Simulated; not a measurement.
# The cost of calculations on YW2CuO8

The system is a periodic cell of composition YW2CuO8. A run at the HSE06 level (12 atoms, 4×4×4 k mesh) took 5.0 min, on 8 threads of an Arm Neoverse N1. Every run below took under ten minutes.

Cell: 12 atoms, space group P-1, edges of 4.999, 6.013 and 6.038 Å, angles of 109.6°, 91.9° and 113.1°, 12.86 Å³ per atom. Single points with forces, stress and bands on a path, computed with an electronic-structure code. Settings: no spin polarisation. Each run used 8 threads of an Arm Neoverse N1.
- PBE (plane waves to 420 eV with PAW; 6×6×6 mesh): 26 s; gap 1.27 eV, pressure 5.2 GPa, largest force 0.526 eV/Å
- r²SCAN (plane waves to 500 eV with PAW; 6×6×6 mesh): 52 s; gap 1.33 eV, pressure 0.0 GPa, largest force 0.002 eV/Å
- HSE06 (plane waves to 420 eV with PAW; 4×4×4 mesh): 5.0 min; gap 2.38 eV, pressure −1.4 GPa, largest force 0.684 eV/Å
- PBE0 (plane waves to 420 eV with PAW; 4×4×4 mesh): 4.9 min; gap 3.14 eV, pressure −1.4 GPa, largest force 0.679 eV/Å

No ratio to PBE is drawn for r²SCAN, HSE06 or PBE0, since the runs differ in settings.

Starting cell: 12 atoms, space group P-1, edges of 5.076, 6.032 and 6.152 Å, angles of 109.4°, 92.2° and 113°, 13.37 Å³ per atom. Relaxation of cell and atoms, run with an electronic-structure code. Further output: fields on a grid. Settings: plane waves to 500 eV with PAW; a 6×4×4 k mesh; no spin polarisation. r²SCAN took 3.1 min on 8 threads of an Arm Neoverse N1. Result: relaxed volume 12.86 Å³/atom, gap 1.33 eV.

The HSE06 run was launched with `dft run input.yaml --threads 8 --pin off --max-ram 11059MiB --backend cpu --events-out ev --progress --plain --runs-dir out`.

Each time is the wall time of a single run on a shared host, where other jobs can slow it. The times of the program are those of a development build of December 2026. Gaps are read on the k mesh, which can miss the band edges. The results hold for the settings shown, and need not be converged.
